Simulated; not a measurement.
# Cr3GeN: results and run times by method

The system is a crystal of composition Cr3GeN. A run at the r²SCAN level (5 atoms, 10×10×6 k mesh) finished in 3.8 min, on 1 thread of an Arm Neoverse N1. Every run below took under five minutes.

Cell: 5 atoms, space group P4/mmm, edges of 2.881, 2.881 and 6.964 Å, angles of 90°, 11.56 Å³ per atom. Single points with forces, stress and populations, run with an electronic-structure code. Settings: a 10×10×6 k mesh; spin-polarised. Each run used 1 thread of an Arm Neoverse N1.

| Method | Basis | Gap (eV) | Pressure (GPa) | Largest force (eV/Å) | Net moment (μB) | Wall time | Notes |
| --- | --- | --- | --- | --- | --- | --- | --- |
| PBE | PAW, 420 eV | none | 0.0 | 0.000 | 1.86 | 3.4 min | also bands on a path, DOS and Bader charges |
| r²SCAN | PAW, 500 eV | none | 6.8 | 0.677 | 2.42 | 3.8 min |  |

No cost ratio is given, since the runs differ in settings.

The r²SCAN run was launched with `dft run input.yaml --threads 1 --pin off --max-ram 2560MiB --backend cpu --events-out ev --progress --plain --runs-dir out`.

Times are wall-clock times, each measured once on a host shared with other jobs, which makes it rough. The program was a development build of December 2026, and later builds may differ in speed. With spin, its times can include a search for a lower state. Some runs may not have reached the lowest state. The results hold for the settings shown, and need not be converged.
